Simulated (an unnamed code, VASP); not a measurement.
What PBE and HSE06 cost for CuTe

The system is a crystal of composition CuTe. A run at the HSE06 level (4 atoms, 6×4×4 k mesh) took 47 s in the unnamed code, on 4 threads of an Intel Xeon Platinum 8488C (Sapphire Rapids).

Cell: 4 atoms, space group Pmmn, edges of 3.148, 3.994 and 7.170 Å, angles of 90°, 22.54 Å³ per atom. Single points with forces and stress, computed with the unnamed code. Settings: no spin polarisation.

Method  Basis        k mesh  Gap (eV)  Pressure (GPa)  Largest force (eV/Å)  Wall time  Hardware                                                Notes
PBE     PAW, 420 eV  8×6×4   none      2.9             0.266                 4.2 s      4 threads, Intel Xeon Platinum 8488C (Sapphire Rapids)  also bands on a path
r²SCAN  PAW, 500 eV  6×4×4   none      1.1             0.247                 7.3 s      4 threads, Arm Neoverse V1                              also fields on a grid
HSE06   PAW, 420 eV  6×4×4   none      1.7             0.043                 47 s       4 threads, Intel Xeon Platinum 8488C (Sapphire Rapids)  also fields on a grid

No ratio to PBE is drawn for r²SCAN or HSE06, since the runs differ in hardware or settings.

Starting cell: 4 atoms, space group Pmmn, edges of 3.155, 4.092 and 6.956 Å, angles of 90°, 22.45 Å³ per atom. Relaxations of cell and atoms, computed with the unnamed code. Settings: a 10×8×5 k mesh; no spin polarisation. Hardware for each run: 2 threads of an Intel Xeon Platinum 8259CL (Cascade Lake).

Method  Basis                         Relaxed volume (Å³/atom)  Gap (eV)  Wall time
PBE     PAW (an earlier set), 420 eV  25.29                     none      1.8 min
r²SCAN  PAW (an earlier set), 500 eV  23.96                     none      2.6 min

No cost ratio is given, since the runs differ in settings.

Another cell: 4 atoms, space group Pmmn, edges of 3.100, 4.020 and 6.860 Å, angles of 90°, 21.37 Å³ per atom. Single points with forces, stress and populations, run with VASP 6.6.1. Settings: spin-polarised.

Method  Basis                 k mesh  Gap (eV)  Pressure (GPa)  Largest force (eV/Å)  Hardware                                                 Notes
PBE+U   PAW (Cu, Te), 520 eV  6×5×3   none      5.1             0.450                 1 MPI rank, AMD EPYC 7571                                U = 6 eV on Cu; also fields on a grid
r²SCAN  PAW (Cu, Te), 520 eV  6×5×3   none      3.9             0.240                 1 MPI rank, AMD EPYC 7571
HSE06   PAW (Cu, Te), 450 eV  5×4×2   none      4.2             0.368                 1 MPI rank, Intel Xeon Platinum 8488C (Sapphire Rapids)  PRECFOCK = Fast

The HSE06 (unnamed code) run was launched with:
    dft run input.yaml --threads 4 --pin off --max-ram 7372MiB --backend cpu --events-out ev --progress --plain --runs-dir out

Each time is the wall time of a single run on a host shared with other jobs, which makes it rough. The unnamed code was a development build of December 2026, and later builds may differ in speed. The 5×4×2 mesh is coarse. Results belong to these settings; their convergence is not shown here.
